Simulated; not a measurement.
# C5H7B: results and run times by method

C5H7B (SMILES BC(C#C)C=C) has 13 atoms, and is taken here as neutral and with spin multiplicity 1. A run at the CCSD(T)/def2-SVP level (119 basis functions) finished in 7.5 s, on 2 threads of an Intel Xeon 6975P-C (Granite Rapids). Every run below took under ten seconds.

Neighbour distances: C–C 1.21 to 1.52 Å, B–C 1.59 Å, C–H 1.07 to 1.10 Å, B–H 1.20 Å. Single points, computed with an electronic-structure code. Hardware for each run: 2 threads of an Intel Xeon 6975P-C (Granite Rapids).
- MP2 (def2-TZVPP, 284 functions; 6 frozen orbitals): 6.6 s; energy −218.96251 hartree, correlation energy −0.90108 hartree
- CCSD(T) (def2-SVP, 119 functions; 6 frozen orbitals): 7.5 s; energy −218.65227 hartree, correlation energy −0.83101 hartree

No ratio is drawn from the two times, since the runs differ in settings.

Another geometry was used too. Neighbour distances: C–C 1.20 to 1.51 Å, B–C 1.58 Å, C–H 1.05 to 1.09 Å, B–H 1.17 Å. Single point, run with an electronic-structure code. Settings: def2-SVP (119 functions); no search from other starts. r²SCAN-D4 took 1.1 s on 2 threads of an Intel Xeon 6975P-C (Granite Rapids). Result: energy −219.16282 hartree, HOMO–LUMO gap 4.21 eV.

The CCSD(T)/def2-SVP run was launched with `dft run input.yaml --threads 2 --pin off --max-ram 5220MiB --events-out events.jsonl --progress --plain --runs-dir runs`.

Each time is the wall time of a single run on a host shared with other jobs, which makes it rough. The program was a development build of December 2026, and later builds may differ in speed. Unless noted, its times include a search for a lower state from other starts. Results belong to these settings; their convergence is not shown here.
